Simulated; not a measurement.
Timings for Li2CuPO4: PBE and r²SCAN

The system is a periodic cell of composition Li2CuPO4. A run at the r²SCAN level (16 atoms, 5×4×4 k mesh) took 3.3 min, on 1 thread of an Arm Neoverse V1. Every run below took under five minutes.

Cell: 16 atoms, space group P1, edges of 5.068, 5.358 and 6.238 Å, angles of 90.4°, 90° and 90.3°, 10.59 Å³ per atom. Single points with forces, stress, populations and field gradients, computed with an electronic-structure code. Settings: a 5×4×4 k mesh; no spin polarisation. Each run used 1 thread of an Arm Neoverse V1.

Method  Basis        Gap (eV)  Pressure (GPa)  Largest force (eV/Å)  Wall time
PBE     PAW, 420 eV  1.19      0.1             0.198                 1.7 min
r²SCAN  PAW, 500 eV  1.49      −4.9            0.635                 3.3 min

No ratio is drawn from the two times, since the runs differ in settings.

The r²SCAN run was launched with:
    dft run input.yaml --threads 1 --pin off --max-ram 2560MiB --backend cpu --events-out ev --progress --plain --runs-dir out

Each time is the wall time of a single run on a host shared with other jobs, which makes it rough. The times of the program are those of a development build of December 2026. Gaps are read on the k mesh, which can miss the band edges. The results hold for the settings shown, and need not be converged.
